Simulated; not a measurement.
# Timings for C2H5NOSi: PBE, PBE0 and more

C2H5NOSi has 10 atoms, and is taken here as neutral and with spin multiplicity 3, which need not be its ground state. A run at the PBE0-D4/def2-TZVP level (191 basis functions) took 38 s, on 4 threads of an Intel Xeon at 2.5 GHz. Every run below took under a minute.

Neighbour distances include: Si–N 1.74 Å, Si–C 1.88 Å, C–O 1.18 Å, C–N 1.21 Å. Single points, run with an electronic-structure code. Settings: def2-TZVP (191 functions); unrestricted; no search from other starts. Each one ran with 4 threads of an Intel Xeon at 2.5 GHz.

| Method | Energy (hartree) | Wall time | Notes |
| --- | --- | --- | --- |
| PBE-D4 | −498.22073 | 17 s | started from an earlier run |
| r²SCAN-D4 | −498.46728 | 25 s | started from an earlier run |
| PBE0-D4 | −498.24244 | 38 s |  |

No ratio to PBE-D4 is drawn for r²SCAN-D4 or PBE0-D4, because of different settings or a start from an earlier run.

The PBE0-D4 run was launched with `dft run in.yaml --threads 4 --pin off --events-out ev --progress --plain --max-ram 3916MiB`.

Each time is the wall time of a single run on a shared host, where other jobs can slow it. The times of the program are those of a development build of December 2026. The results hold for the settings shown, and need not be converged.
